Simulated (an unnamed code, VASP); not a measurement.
# Timings for NaAg3: LDA, r²SCAN and more

The system is a crystal of composition NaAg3. A run at the r²SCAN level (4 atoms, 6×6×6 k mesh) finished in 1.8 min in VASP, with 1 MPI rank on an AMD EPYC 7R13 (Zen 3).

Cell: 4 atoms, space group Pm-3m, edges of 4.244 Å, angles of 90°, 19.11 Å³ per atom. Single points, run with VASP 6.6.1. Settings: no spin polarisation.
- LDA (plane waves to 500 eV with PAW (Ag, Na_pv); 10×10×10 mesh; also fields on a grid): 41 s with 1 MPI rank on an AMD EPYC (Zen 5); no gap, pressure −7.5 GPa
- PBEsol (plane waves to 500 eV with PAW (Ag, Na_pv); 7×7×7 mesh): 13 s with 1 MPI rank on an Intel Xeon Platinum 8559C (Emerald Rapids); no gap, pressure −4.3 GPa
- r²SCAN (plane waves to 520 eV with PAW (Ag, Na_pv); 6×6×6 mesh): 1.8 min with 1 MPI rank on an AMD EPYC 7R13 (Zen 3); no gap, pressure −2.3 GPa

No ratio to LDA is drawn for r²SCAN, since the runs differ in hardware and settings. The time of r²SCAN includes a first step with PBE, which took 20 s.

Starting cell: 4 atoms, space group Pm-3m, edges of 4.186 Å, angles of 90°, 18.34 Å³ per atom. Relaxation of cell and atoms, run with the unnamed code. Further output: fields on a grid. Settings: plane waves to 500 eV with PAW; an 8×8×8 k mesh; no spin polarisation; r²SCAN. Result: relaxed volume 18.28 Å³/atom, no gap.

Each step of the r²SCAN (VASP) run was launched with `mpirun -np 1 vasp_std > vasp.out`.

Times are wall-clock times, each measured once on a host shared with other jobs, which makes it rough. The results hold for the settings shown, and need not be converged.
